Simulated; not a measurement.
# What r²SCAN and CCSD(T) cost for CH5N2

CH5N2 (SMILES [NH-]CN) has 8 atoms, and is taken here with a charge of −1 and with spin multiplicity 1. A run at the CCSD(T)/def2-SVPD level (100 basis functions) took 5.7 s, on 2 threads of an Arm Neoverse V1. Every run below took under ten seconds.

Neighbour distances: C–N 1.40 to 1.55 Å, N–H 1.03 Å, C–H 1.11 to 1.13 Å. Single points, run with an electronic-structure code. Each one ran with 2 threads of an Arm Neoverse V1.

| Method | Basis | Energy (hartree) | Correlation energy (hartree) | HOMO–LUMO gap (eV) | Wall time | Notes |
| --- | --- | --- | --- | --- | --- | --- |
| PBE0 | def2-TZVPD (156 functions) | −150.45418 | – | 3.79 | 2.2 s | also forces |
| MP2 | def2-TZVPPD (196 functions) | −150.29147 | −0.64014 | – | 2.4 s | 3 frozen orbitals |
| CCSD(T) | def2-SVPD (100 functions) | −150.07295 | −0.58945 | – | 5.7 s | 3 frozen orbitals |

No ratio to PBE0/def2-TZVPD is drawn for MP2/def2-TZVPPD or CCSD(T)/def2-SVPD, since the runs differ in settings. The highest filled level lies above zero in at least one run, where the extra charge is then held only by the finite basis.

Another geometry was used too. Neighbour distances: C–N 1.37 to 1.48 Å, N–H 1.02 to 1.03 Å, C–H 1.17 Å. Single point, run with an electronic-structure code. Settings: def2-SVPD (100 functions); no search from other starts. r²SCAN-D4 took 1.3 s on 2 threads of an Arm Neoverse V1. Result: energy −150.37253 hartree.

The CCSD(T)/def2-SVPD run was launched with `dft run input.yaml --threads 2 --pin off --max-ram 4350MiB --events-out events.jsonl --progress --plain --runs-dir runs`.

Each time is the wall time of a single run on a host shared with other jobs, which makes it rough. The program was a development build of December 2026, and later builds may differ in speed. Unless noted, its times include a search for a lower state from other starts. The results hold for the settings shown, and need not be converged.
